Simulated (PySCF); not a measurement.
# How long does M06-2X take for C5H9N?

C5H9N (SMILES C=CCC(=C)N) has 15 atoms, and is taken here as neutral and with spin multiplicity 1. A run at the M06-2X/def2-TZVP level (240 basis functions) needed 68 s in PySCF, on 1 thread of an Intel Xeon at 2.5 GHz. Every run below took under five minutes.

Neighbour distances: C–N 1.39 Å, C–C 1.33 to 1.51 Å, N–H 1.01 Å, C–H 1.09 to 1.10 Å. TDDFT calculation with polarisability, computed with PySCF 2.14.0 (with in-house routines). Settings: def2-SVPD (192 functions); density fitting. CAM-B3LYP (6 singlets) took 58 s on 1 thread of an Intel Xeon at 2.5 GHz. Result: lowest singlet excitation 5.66 eV, HOMO–LUMO gap 8.54 eV.

The geometry is the same as above. Single point, computed with PySCF 2.14.0 (with in-house routines). Settings: def2-TZVP (240 functions); density fitting; continuum solvent, ethanol. M06-2X took 68 s on 1 thread of an Intel Xeon at 2.5 GHz. Result: energy −250.64167 hartree, HOMO–LUMO gap 8.37 eV, dipole 1.62 D.

Times are wall-clock times, each measured once on a host shared with other jobs, which makes it rough. Results belong to these settings; their convergence is not shown here.
